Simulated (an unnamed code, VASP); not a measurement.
# How long does r²SCAN take for Rb3AuO?

The system is a crystal of composition Rb3AuO. A relaxation of cell and atoms at the r²SCAN level (5 atoms, 8×8×8 k mesh) took 85 s in the unnamed code, on 1 thread of an Arm Neoverse V2.

Starting cell: 5 atoms, space group Pm-3m, edges of 5.501 Å, angles of 90°, 33.29 Å³ per atom. Relaxation of cell and atoms, run with the unnamed code. Settings: plane waves to 500 eV with PAW; an 8×8×8 k mesh; no spin polarisation. r²SCAN took 85 s on 1 thread of an Arm Neoverse V2. Result: relaxed volume 33.39 Å³/atom, gap 0.29 eV.

The cell is the same as at the start above. Single point, computed with VASP 6.6.1. Settings: plane waves to 600 eV with PAW (Au, O, Rb_sv); a 5×5×5 k mesh; no spin polarisation; LDA. Result: gap 0.24 eV, pressure −1.6 GPa.

The r²SCAN run was launched with `dft run input.yaml --threads 1 --pin off --max-ram 2560MiB --backend cpu --events-out ev --progress --plain --runs-dir out`.

Times are wall-clock times, each measured once on a shared host, where other jobs can slow it. The unnamed code was a development build of December 2026, and later builds may differ in speed. Gaps are read on the k mesh, which can miss the band edges. Results belong to these settings; their convergence is not shown here.
